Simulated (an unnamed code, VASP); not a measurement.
# Be16Se3S13: results and run times by method

The system is a periodic cell of composition Be16Se3S13. A run at the HSE06 level (64 atoms, 1×1×1 shifted k mesh) finished in 16 s in the unnamed code, on one NVIDIA GB300 GPU and 8 threads of an Arm Neoverse V2.

Cell: 64 atoms, space group P1, edges of 9.786 Å, angles of 90°, 14.64 Å³ per atom. Single point with forces, populations and analysis of states, computed with the unnamed code. Settings: plane waves to 420 eV with PAW; a 1×1×1 shifted k mesh; no spin polarisation; symmetry off. HSE06 took 16 s on one NVIDIA GB300 GPU and 8 threads of an Arm Neoverse V2. Result: largest force 0.043 eV/Å.

At one k point in this cell, the results of HSE06 may be off.

The cell is the same as above. Single point with forces and stress, run with VASP 6.6.1. Settings: plane waves to 500 eV with PAW (Be, S, Se); a 1×1×1 shifted k mesh; no spin polarisation; symmetry off. PBEsol result: gap 3.54 eV, pressure 0.1 GPa, largest force 0.031 eV/Å.

The HSE06 run was launched with `dft run in.yaml --threads 8 --pin off --max-ram 118750MiB --runs-dir r --events-out ev --progress --plain --backend cuda --devices 0,`.

Times are wall-clock times, each measured once on a host shared with other jobs, which makes it rough. Other jobs may have used the GPU too. The times of the unnamed code are those of a development build of December 2026. Gaps are read on the k mesh, which can miss the band edges. The results hold for the settings shown, and need not be converged.
